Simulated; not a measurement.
# What r²SCAN and CCSD(T) cost for C2H6ClSi

C2H6ClSi (SMILES C[Si+](C)Cl) has 10 atoms, and is taken here with a charge of +1 and with spin multiplicity 1. A run at the CCSD(T)/def2-SVP level (94 basis functions) finished in 4.5 s, on 2 threads of an Arm Neoverse V1.

Neighbour distances: Si–Cl 2.00 Å, Si–C 1.83 Å, C–H 1.10 to 1.11 Å. Single points, run with an electronic-structure code. Each run used 2 threads of an Arm Neoverse V1.
- PBE0 (def2-TZVPD, 217 functions; also forces): 7.8 s; energy −828.97695 hartree, HOMO–LUMO gap 6.82 eV
- MP2 (def2-TZVPP, 230 functions; 12 frozen orbitals): 4.5 s; energy −828.15680 hartree, correlation energy −0.63764 hartree
- CCSD(T) (def2-SVP, 94 functions; 12 frozen orbitals): 4.5 s; energy −827.73307 hartree, correlation energy −0.56766 hartree

No ratio to PBE0/def2-TZVPD is drawn for MP2/def2-TZVPP or CCSD(T)/def2-SVP, since the runs differ in settings.

Another geometry was used too. Neighbour distances: Si–Cl 1.96 Å, Si–C 1.88 Å, C–H 1.09 Å. Single point, run with an electronic-structure code. Settings: def2-SVP (94 functions); no search from other starts. r²SCAN-D4 took 1.9 s on 2 threads of an Arm Neoverse V1. Result: energy −828.88716 hartree.

The CCSD(T)/def2-SVP run was launched with `dft run input.yaml --threads 2 --pin off --max-ram 4350MiB --events-out events.jsonl --progress --plain --runs-dir runs`.

Each time is the wall time of a single run on a shared host, where other jobs can slow it. The times of the program are those of a development build of December 2026. Unless noted, its times include a search for a lower state from other starts. The results hold for the settings shown, and need not be converged.
